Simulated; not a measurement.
# Cs8Ca9F24 at 2 levels of theory: results, times and hardware

The system is a supercell of composition Cs8Ca9F24. A run at the HSE06 level (41 atoms, 1×1×1 shifted k mesh) needed 2.8 min, on 7 threads of an Arm Neoverse V2.

Cell: 41 atoms, edges of 8.989 Å, angles of 90°, 17.71 Å³ per atom. Single point with forces, populations and analysis of states, run with an electronic-structure code. Settings: plane waves to 420 eV with PAW; a 1×1×1 shifted k mesh; no spin polarisation; symmetry off. HSE06 took 2.8 min on 7 threads of an Arm Neoverse V2. Result: gap 1.41 eV, largest force 0.107 eV/Å.

Starting cell: 41 atoms, edges of 8.989 Å, angles of 90°, 17.71 Å³ per atom. Its atoms' positions may differ from those above. Relaxation of the atoms, computed with an electronic-structure code. Further output: populations. Settings: plane waves to 420 eV with PAW; a 1×1×1 shifted k mesh; no spin polarisation; symmetry off. PBEsol took 2.1 min on 7 threads of an Arm Neoverse V2. Result: gap 0.81 eV.

The HSE06 run was launched with `dft run in.yaml --threads 7 --pin off --max-ram 13300MiB --runs-dir r --events-out ev --progress --plain`.

Each time is the wall time of a single run on a host shared with other jobs, which makes it rough. The program was a development build of December 2026, and later builds may differ in speed. Gaps lie between the cell's highest filled and lowest empty level on the k mesh. The 1×1×1 mesh is coarse, and a denser one would cost more. Results belong to these settings; their convergence is not shown here.
